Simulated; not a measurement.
# Ta3Bi2I3 at 2 levels of theory: results, times and hardware

The system is a crystal of composition Ta3Bi2I3. A run at the r²SCAN level (8 atoms, 6×6×6 k mesh) took 73 s, on 1 thread of an Intel Xeon Platinum 8259CL (Cascade Lake).

Cell: 8 atoms, space group R-3m, edges of 9.910 Å, angles of 32.6°, 31.46 Å³ per atom. Single points with forces and stress, run with an electronic-structure code. Settings: a 6×6×6 k mesh; no spin polarisation. Hardware for each run: 1 thread of an Intel Xeon Platinum 8259CL (Cascade Lake).

| Method | Basis | Gap (eV) | Pressure (GPa) | Largest force (eV/Å) | Wall time | Notes |
| --- | --- | --- | --- | --- | --- | --- |
| PBE | PAW, 420 eV | none | 0.0 | 0.000 | 4.1 min | also bands on a path, DOS, Bader charges, populations and fields on a grid |
| r²SCAN | PAW, 500 eV | none | −0.9 | 0.307 | 73 s |  |

No ratio is drawn from the two times, since the runs differ in settings.

The r²SCAN run was launched with `dft run input.yaml --threads 1 --pin off --max-ram 2560MiB --backend cpu --events-out ev --progress --plain --runs-dir out`.

Times are wall-clock times, each measured once on a host shared with other jobs, which makes it rough. The times of the program are those of a development build of December 2026. The results hold for the settings shown, and need not be converged.
